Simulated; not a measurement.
# Timings for C2H6MoOS: MP2 and CCSD(T)

C2H6MoOS has 11 atoms, and is taken here as neutral and with spin multiplicity 3, which need not be its ground state. A run at the CCSD(T)/def2-SVP level (121 basis functions) needed 3.3 min, on 2 threads of an Arm Neoverse V1. Every run below took under five minutes.

Neighbour distances include: Mo–S 2.11 Å, Mo–O 1.86 Å, Mo–C 2.10 Å, C–O 1.39 Å. Single points, run with an electronic-structure code. Settings: unrestricted; core potential. Each one ran with 2 threads of an Arm Neoverse V1.

| Method | Basis | Energy (hartree) | Correlation energy (hartree) | Wall time | Notes |
| --- | --- | --- | --- | --- | --- |
| MP2 | def2-TZVPP (275 functions) | −620.51051 | −1.23884 | 86 s | 8 frozen orbitals |
| CCSD(T) | def2-SVP (121 functions) | −619.92717 | −0.99847 | 3.3 min | 8 frozen orbitals |

No cost ratio is given, since the runs differ in settings. ⟨S²⟩ of the unrestricted determinant reaches 2.52, against 2.00 for a pure spin state. The T1 diagnostic reaches 0.045, so coupled cluster is less dependable here than usual.

The CCSD(T)/def2-SVP run was launched with `dft run input.yaml --threads 2 --pin off --max-ram 5220MiB --events-out events.jsonl --progress --plain --runs-dir runs`.

Times are wall-clock times, each measured once on a host shared with other jobs, which makes it rough. The program was a development build of December 2026, and later builds may differ in speed. Unless noted, its times include a search for a lower state from other starts. Results belong to these settings; their convergence is not shown here.
